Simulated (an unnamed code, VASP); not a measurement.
ScAl7N8: results and run times by method

The system is a periodic cell of composition ScAl7N8. A run at the HSE06 level (96 atoms, 1×1×1 k mesh) finished in 11 min in VASP, on one NVIDIA H100 GPU and 4 MPI ranks on an AMD EPYC 7R13 (Zen 3).

Cell: 96 atoms, space group P1, edges of 9.462, 10.993 and 10.037 Å, angles of 90°, 10.88 Å³ per atom. Single point with forces, stress and fields on a grid, run with VASP 6.6.1. Settings: plane waves to 520 eV with PAW (Al, N, Sc_sv); a 1×1×1 k mesh; no spin polarisation. HSE06 (PRECFOCK = Fast) took 11 min on one NVIDIA H100 GPU and 4 MPI ranks on an AMD EPYC 7R13 (Zen 3). Result: gap 5.38 eV, pressure −1.2 GPa, largest force 0.380 eV/Å.

The time of HSE06 includes a first step with PBE, which took 2.7 min. A busy host probably lengthened the run of HSE06.

Starting cell: 96 atoms, space group P1, edges of 9.549, 11.027 and 9.840 Å, angles of 90°, 10.79 Å³ per atom. Relaxation of the atoms and part of the cell, run with the unnamed code. Further output: populations. Settings: plane waves to 420 eV with PAW; a 1×1×1 shifted k mesh; no spin polarisation; PBEsol. Result: relaxed volume 10.88 Å³/atom, gap 4.19 eV.

Each step of the HSE06 run was launched with:
    mpirun -np 4 vasp_gam > vasp.out

Each time is the wall time of a single run on a host shared with other jobs, which makes it rough. Other jobs may have used the GPU too. The unnamed code was a development build of December 2026. Gaps are read on the k mesh, which can miss the band edges. The results hold for the settings shown, and need not be converged.
